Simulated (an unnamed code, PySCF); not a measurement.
# C4H2F2Se at 4 levels of theory: results, times and hardware

C4H2F2Se (SMILES Fc1c[se]c(F)c1) has 9 atoms, and is taken here as neutral and with spin multiplicity 1. A run at the CCSD(T)/def2-SVP level (126 basis functions) took 18 s in the unnamed code, on 2 threads of an Intel Xeon 6975P-C (Granite Rapids).

Neighbour distances: C–Se 1.87 to 1.88 Å, C–F 1.32 to 1.34 Å, C–C 1.36 to 1.43 Å, C–H 1.09 Å. Single points, computed with the unnamed code. Each one ran with 2 threads of an Intel Xeon 6975P-C (Granite Rapids).

| Method | Basis | Energy (hartree) | Correlation energy (hartree) | Wall time | Notes |
| --- | --- | --- | --- | --- | --- |
| MP2 | def2-TZVPP (262 functions) | −2752.83150 | −1.38750 | 6.9 s | 15 frozen orbitals |
| CCSD(T) | def2-SVP (126 functions) | −2751.89341 | −1.17222 | 18 s | 15 frozen orbitals |

No cost ratio is given, since the runs differ in settings.

Another geometry was used too. Neighbour distances: C–Se 1.86 to 1.87 Å, C–F 1.32 to 1.33 Å, C–C 1.36 to 1.43 Å, C–H 1.09 Å. TDDFT calculation with polarisability, run with PySCF 2.14.0 (with in-house routines). Settings: def2-SVPD (183 functions); density fitting; continuum solvent, chloroform; CAM-B3LYP (6 singlets). Result: lowest singlet excitation 5.01 eV, HOMO–LUMO gap 8.38 eV.

Another geometry was used too. Neighbour distances: C–Se 1.86 Å, C–F 1.33 to 1.34 Å, C–C 1.35 to 1.42 Å, C–H 1.07 Å. Single point, run with the unnamed code. Settings: def2-SVP (126 functions); no search from other starts. r²SCAN-D4 took 1.4 s on 2 threads of an Intel Xeon 6975P-C (Granite Rapids). Result: energy −2754.08828 hartree, HOMO–LUMO gap 4.50 eV.

The CCSD(T)/def2-SVP run was launched with `dft run input.yaml --threads 2 --pin off --max-ram 5220MiB --events-out events.jsonl --progress --plain --runs-dir runs`.

Times are wall-clock times, each measured once on a host shared with other jobs, which makes it rough. The unnamed code was a development build of December 2026, and later builds may differ in speed. Unless noted, its times include a search for a lower state from other starts. Results belong to these settings; their convergence is not shown here.
